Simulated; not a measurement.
How long does G₀W₀@HSE06 take for Zn2TeS?

The system is a crystal of composition Zn2TeS. A run at the G₀W₀@HSE06 level (4 atoms, 4×4×4 k mesh) needed 20 min, on 2 threads of an Arm Neoverse V1.

Cell: 4 atoms, space group R3m, edges of 7.060 Å, angles of 33.6°, 23.96 Å³ per atom. Single points, computed with an electronic-structure code. Settings: no spin polarisation.

Method      Basis        k mesh  Gap (eV)  Pressure (GPa)  Largest force (eV/Å)  Wall time  Hardware                          Notes
PBE         PAW, 420 eV  6×6×6   0.35      1.8             0.051                 4.8 s      4 threads, Arm Neoverse V1        also forces, stress and fields on a grid
r²SCAN      PAW, 500 eV  6×6×6   0.78      0.0             0.002                 10 s       2 threads, AMD EPYC 7R43 (Zen 3)  also forces and stress
HSE06       PAW, 420 eV  4×4×4   1.29      1.2             0.050                 2.0 min    4 threads, Arm Neoverse N1        also forces, stress and bands on a path
G₀W₀@HSE06  PAW, 420 eV  4×4×4   1.72      –               –                     20 min     2 threads, Arm Neoverse V1        360 empty bands; screening to 140 eV; contour deformation

No ratio to PBE is drawn for r²SCAN, HSE06 or G₀W₀@HSE06, since the runs differ in hardware and settings. The 1.72 eV of G₀W₀@HSE06 is a quasiparticle gap; its starting point has 1.29 eV.

The G₀W₀@HSE06 run was launched with:
    dft run input.yaml --threads 2 --pin off --max-ram 3686MiB --backend cpu --events-out ev --progress --plain --runs-dir out

Times are wall-clock times, each measured once on a shared host, where other jobs can slow it. The times of the program are those of a development build of December 2026. Gaps are read on the k mesh, which can miss the band edges. The results hold for the settings shown, and need not be converged.
